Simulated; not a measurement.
How long does CCSD(T) take for CH6BrNSi?

CH6BrNSi (SMILES CN[SiH2]Br) has 10 atoms, and is taken here as neutral and with spin multiplicity 1. A run at the CCSD(T)/def2-TZVPP level (236 basis functions) needed 1.7 min, on 4 threads of a virtual AMD Turin. Every run below took under five minutes.

Neighbour distances include: Si–Br 2.25 Å, Si–N 1.70 Å, C–N 1.45 Å, Si–H 1.48 Å. Single points, computed with an electronic-structure code. Each one ran with 4 threads of a virtual AMD Turin.

Method      Basis                       Energy (hartree)  Correlation energy (hartree)  HOMO–LUMO gap (eV)  Dipole (D)  Wall time  Notes
BLYP-D4     def2-TZVPP (236 functions)  −2960.22237       –                             5.55                –           1.7 s
revPBE-D4   def2-TZVPP (236 functions)  −2959.93972       –                             5.63                –           1.7 s
B97M-V      def2-TZVPP (236 functions)  −2959.68636       –                             6.16                –           6.5 s
r²SCAN-D4   def2-TZVPP (236 functions)  −2960.13646       –                             6.29                2.39        3.4 s      also forces
HSE06-D4    def2-TZVPP (236 functions)  −2959.69682       –                             6.99                –           3.9 s
PBE0-D4     def2-TZVPP (236 functions)  −2959.70497       –                             7.76                –           3.0 s
r²SCANh-D4  def2-TZVPP (236 functions)  −2960.13090       –                             7.08                –           4.6 s
PBE-QIDH    def2-TZVPP (236 functions)  −2959.29463       –                             –                   –           6.0 s      16 frozen orbitals
MP2         def2-QZVPP (453 functions)  −2958.49002       −1.14240                      –                   –           21 s       16 frozen orbitals
RPA@PBE     def2-TZVPP (236 functions)  −2958.51616       −1.28440                      –                   –           4.8 s      16 frozen orbitals
CCSD(T)     def2-TZVPP (236 functions)  −2958.14089       −0.85677                      –                   –           1.7 min    16 frozen orbitals

On like hardware and at like settings, PBE-QIDH/def2-TZVPP took about 3.6 times as long as BLYP-D4/def2-TZVPP, RPA@PBE/def2-TZVPP about 2.9 times and CCSD(T)/def2-TZVPP about 62 times. No ratio to BLYP-D4/def2-TZVPP is drawn for r²SCAN-D4/def2-TZVPP or MP2/def2-QZVPP, since the runs differ in settings.

The CCSD(T)/def2-TZVPP run was launched with:
    dft run in.yaml --threads 4 --pin off --events-out ev --progress --plain --max-ram 10444MiB

Each time is the wall time of a single run on a shared host, where other jobs can slow it. The times of the program are those of a development build of December 2026. Unless noted, its times include a search for a lower state from other starts. The results hold for the settings shown, and need not be converged.
